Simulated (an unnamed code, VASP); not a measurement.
# The cost of calculations on K2AuH3

The system is a crystal of composition K2AuH3. A relaxation of cell and atoms at the r²SCAN+rVV10 level (6 atoms, 6×6×4 k mesh) took 48 min in VASP, with 1 MPI rank on an AMD EPYC (Zen 3).

Starting cell: 6 atoms, space group R-3m, edges of 4.189, 4.189 and 9.641 Å, angles of 64.3°, 64.3° and 60.1°, 21.14 Å³ per atom. Relaxation of cell and atoms, run with VASP 6.6.1. Settings: plane waves to 600 eV with PAW (Au, H, K_sv); a 6×6×4 k mesh; no spin polarisation. r²SCAN+rVV10 took 48 min with 1 MPI rank on an AMD EPYC (Zen 3). Result: relaxed volume 21.10 Å³/atom, gap 2.51 eV.

The time of r²SCAN+rVV10 includes a first step with PBE, which took 3.5 min.

Starting cell: 6 atoms, space group P1, edges of 4.198, 4.162 and 9.631 Å, angles of 63°, 63.2° and 60.6°, 20.81 Å³ per atom. Relaxation of cell and atoms, run with the unnamed code. Further output: fields on a grid. Settings: plane waves to 420 eV with PAW; a 6×6×2 k mesh; no spin polarisation; PBEsol. Result: relaxed volume 21.11 Å³/atom, gap 2.11 eV.

Each step of the r²SCAN+rVV10 run was launched with `mpirun -np 1 vasp_std > vasp.out`.

Each time is the wall time of a single run on a host shared with other jobs, which makes it rough. Gaps are read on the k mesh, which can miss the band edges. The results hold for the settings shown, and need not be converged.
